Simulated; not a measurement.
# Timings for CHGaOZn: HF and r²SCAN

CHGaOZn has 5 atoms, and is taken here as neutral and with spin multiplicity 1. A run at the r²SCAN-D4/def2-SVP level (96 basis functions) finished in 1.2 s, on 2 threads of an AMD EPYC 7R43 (Zen 3). Every run below took under ten seconds.

Neighbour distances: Zn–Ga 2.70 Å, Ga–C 2.18 Å, C–O 1.15 Å. No bond of normal length joins CGaOZn and H, which come within 1.97 Å. Single points, run with an electronic-structure code. Hardware for each run: 2 threads of an AMD EPYC 7R43 (Zen 3).

| Method | Basis | Energy (hartree) | Wall time | Notes |
| --- | --- | --- | --- | --- |
| r²SCAN-D4 | def2-SVP (96 functions) | −3817.42631 | 1.2 s | no search from other starts |
| HF | STO-3G (47 functions) | −3769.76154 | 2.1 s |  |

No ratio is drawn from the two times, since the runs differ in settings.

The r²SCAN-D4/def2-SVP run was launched with `dft run input.yaml --threads 2 --pin off --max-ram 4350MiB --events-out events.jsonl --progress --plain --runs-dir runs`.

Each time is the wall time of a single run on a shared host, where other jobs can slow it. The times of the program are those of a development build of December 2026. Unless noted, its times include a search for a lower state from other starts. The results hold for the settings shown, and need not be converged.
